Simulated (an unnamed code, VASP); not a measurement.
# Li33F31: PBEsol and HSE06

The system is a supercell of composition Li33F31 with a charge of +3 per cell. A run at the HSE06 level (64 atoms, 1×1×1 shifted k mesh) needed 12 min in the unnamed code, on 7 threads of an Arm Neoverse V2.

Cell: 64 atoms, edges of 8.015 Å, angles of 90°, 8.05 Å³ per atom. Single point with forces, populations and analysis of states, run with the unnamed code. Settings: plane waves to 420 eV with PAW; a 1×1×1 shifted k mesh; spin-polarised; symmetry off. HSE06 took 12 min on 7 threads of an Arm Neoverse V2. Result: gap 0.39 eV, largest force 0.112 eV/Å, net moment 1.00 μB.

At one k point in this cell, the results of HSE06 may be off.

The cell is the same as above. Single point with forces, stress and populations, run with VASP 6.6.1. Settings: plane waves to 520 eV with PAW (F, Li_sv); a 1×1×1 shifted k mesh; spin-polarised; symmetry off. Result: no gap, largest force 0.067 eV/Å.

The HSE06 run was launched with `dft run in.yaml --threads 7 --pin off --max-ram 13300MiB --runs-dir r --events-out ev --progress --plain`.

Each time is the wall time of a single run on a shared host, where other jobs can slow it. The times of the unnamed code are those of a development build of December 2026. With spin, its times can include a search for a lower state. Gaps lie between the cell's highest filled and lowest empty level on the k mesh. The 1×1×1 mesh is coarse, and a denser one would cost more. The results hold for the settings shown, and need not be converged.
